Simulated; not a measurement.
# B2H4S at 6 levels of theory: results, times and hardware

B2H4S (SMILES BBS) has 7 atoms, and is taken here as neutral and with spin multiplicity 1. A run at the CCSD(T)/def2-TZVPP level (160 basis functions) needed 18 s, on 2 threads of an Arm Neoverse V1. Every run below took under a minute.

Neighbour distances: B–S 1.78 Å, B–B 1.65 Å, S–H 1.35 Å, B–H 1.20 Å. Single points, run with an electronic-structure code. Settings: def2-TZVPP (160 functions). Each one ran with 2 threads of an Arm Neoverse V1.
- PBE-D4: 2.0 s; energy −450.03982 hartree
- r²SCAN-D4: 3.6 s; energy −450.23791 hartree
- B3LYP-D4: 2.7 s; energy −450.34414 hartree
- PBE0-D4: 2.9 s; energy −450.08960 hartree, HOMO–LUMO gap 6.33 eV
- ωB97M-V: 7.5 s; energy −450.24258 hartree
- CCSD(T) (7 frozen orbitals): 18 s; energy −449.68540 hartree, correlation energy −0.44053 hartree

At the same numerical settings on the same kind of machine, r²SCAN-D4 took about 1.8 times as long as PBE-D4, ωB97M-V about 3.7 times and CCSD(T) about 9.0 times.

The CCSD(T) run was launched with `dft run in.yaml --threads 2 --pin off --events-out ev --progress --plain --max-ram 4352MiB`.

Times are wall-clock times, each measured once on a host shared with other jobs, which makes it rough. The times of the program are those of a development build of December 2026. Unless noted, its times include a search for a lower state from other starts. Results belong to these settings; their convergence is not shown here.
